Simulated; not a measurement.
# Timings for C2H4FN: PBE, CCSD(T) and more

C2H4FN has 8 atoms, and is taken here with a charge of +1 and with spin multiplicity 2. A run at the CCSD(T)/def2-TZVPP level (180 basis functions) needed 10 min, on 2 threads of an Arm Neoverse V2.

Neighbour distances include: C–F 1.35 Å, C–N 1.38 Å, C–C 1.33 Å, N–H 1.01 Å. Single points, run with an electronic-structure code. Settings: unrestricted. Each one ran with 2 threads of an Arm Neoverse V2.

| Method | Basis | Energy (hartree) | Correlation energy (hartree) | Wall time | Notes |
| --- | --- | --- | --- | --- | --- |
| PBE-D4 | def2-TZVPP (180 functions) | −232.71859 | – | 2.4 s |  |
| r²SCAN-D4 | def2-TZVPP (180 functions) | −232.85769 | – | 4.8 s |  |
| B3LYP-D4 | def2-TZVPP (180 functions) | −232.98237 | – | 3.0 s |  |
| PBE0-D4 | def2-TZVPP (180 functions) | −232.72189 | – | 3.0 s |  |
| ωB97M-V | def2-TZVPP (180 functions) | −232.88816 | – | 11 s |  |
| B2PLYP | def2-TZVPP (180 functions) | −232.80348 | – | 5.5 s | 4 frozen orbitals |
| MP2 | def2-QZVPP (348 functions) | −232.54481 | −0.79266 | 19 s | 4 frozen orbitals |
| CCSD(T) | def2-TZVPP (180 functions) | −232.53693 | −0.79493 | 10 min | 4 frozen orbitals |

No ratio to PBE-D4/def2-TZVPP is drawn for the higher levels, because of different settings or searches for a lower state.

The CCSD(T)/def2-TZVPP run was launched with `dft run in.yaml --threads 2 --pin off --events-out ev --progress --plain --max-ram 4352MiB`.

Times are wall-clock times, each measured once on a shared host, where other jobs can slow it. The times of the program are those of a development build of December 2026. Unless noted, its times include a search for a lower state from other starts. The results hold for the settings shown, and need not be converged.
